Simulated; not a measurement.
# What HF and r²SCAN cost for CH4SiSn

CH4SiSn (SMILES [SiH2]=[CH][SnH]) has 7 atoms, and is taken here as neutral and with spin multiplicity 1. A run at the r²SCAN-D4/def2-SVP level (78 basis functions) took 3.6 s, on 1 thread of an Intel Xeon at 2.5 GHz (Skylake/Cascade Lake). Every run below took under ten seconds.

Neighbour distances include: Sn–C 2.17 Å, Si–C 1.77 Å, Sn–H 1.83 Å, Si–H 1.46 to 1.47 Å. Single points, computed with an electronic-structure code. Each one ran with 1 thread of an Intel Xeon at 2.5 GHz (Skylake/Cascade Lake).
- r²SCAN-D4 (def2-SVP, 78 functions; no search from other starts; core potential): 3.6 s; energy −544.12080 hartree
- HF (STO-3G, 45 functions): 1.5 s; energy −6288.47116 hartree

No ratio is drawn from the two times, since the runs differ in settings.

The r²SCAN-D4/def2-SVP run was launched with `dft run input.yaml --threads 1 --pin off --max-ram 2610MiB --events-out events.jsonl --progress --plain --runs-dir runs`.

Times are wall-clock times, each measured once on a shared host, where other jobs can slow it. The times of the program are those of a development build of December 2026. Unless noted, its times include a search for a lower state from other starts. Results belong to these settings; their convergence is not shown here.
